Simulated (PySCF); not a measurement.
# How long does PBE0 take for C5H2F6?

C5H2F6 (SMILES FC(F)(F)C#CCC(F)(F)F) has 13 atoms, and is taken here as neutral and with spin multiplicity 1. An NMR calculation at the PBE0/pcSseg-1 level (197 basis functions) needed 29 s in PySCF, on 1 thread of an Intel Xeon Platinum 8488C (Sapphire Rapids). Every run below took under a minute.

Neighbour distances: C–F 1.34 Å, C–C 1.20 to 1.53 Å, C–H 1.09 Å. NMR calculations, computed with PySCF 2.14.0 (with in-house routines). Settings: density fitting. Hardware for each run: 1 thread of an Intel Xeon Platinum 8488C (Sapphire Rapids).
- revPBE (IGLO-II, 254 functions): 45 s; mean C shielding 95.4 ppm, mean H shielding 29.11 ppm, HOMO–LUMO gap 6.35 eV
- PBE0 (pcSseg-1, 197 functions; also field gradients): 29 s; mean C shielding 96.8 ppm, mean H shielding 28.52 ppm, HOMO–LUMO gap 8.67 eV

No ratio is drawn from the two times, since the runs differ in settings.

Each time is the wall time of a single run on a host shared with other jobs, which makes it rough. The results hold for the settings shown, and need not be converged.
